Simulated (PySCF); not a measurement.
# The cost of calculations on C4H8O4Si

C4H8O4Si (SMILES COC(=O)[SiH2]OC(C)=O) has 17 atoms, and is taken here as neutral and with spin multiplicity 1. An NMR calculation at the PBE0/pcSseg-1 level (200 basis functions) needed 23 s in PySCF, on 1 thread of an Arm Neoverse V2. Every run below took under a minute.

Neighbour distances include: Si–O 1.71 Å, Si–C 1.91 Å, C–O 1.21 to 1.42 Å, C–C 1.50 Å. NMR calculations, computed with PySCF 2.14.0 (with in-house routines). Settings: pcSseg-1 (200 functions); density fitting. Hardware for each run: 1 thread of an Arm Neoverse V2.

| Method | Mean C shielding (ppm) | Mean H shielding (ppm) | HOMO–LUMO gap (eV) | Wall time | Notes |
| --- | --- | --- | --- | --- | --- |
| KT3 | 81.0 | 27.99 | 4.88 | 33 s |  |
| PBE0 | 75.2 | 27.88 | 7.29 | 23 s | also field gradients |

No ratio is drawn from the two times, since the runs differ in settings.

Each time is the wall time of a single run on a host shared with other jobs, which makes it rough. Results belong to these settings; their convergence is not shown here.
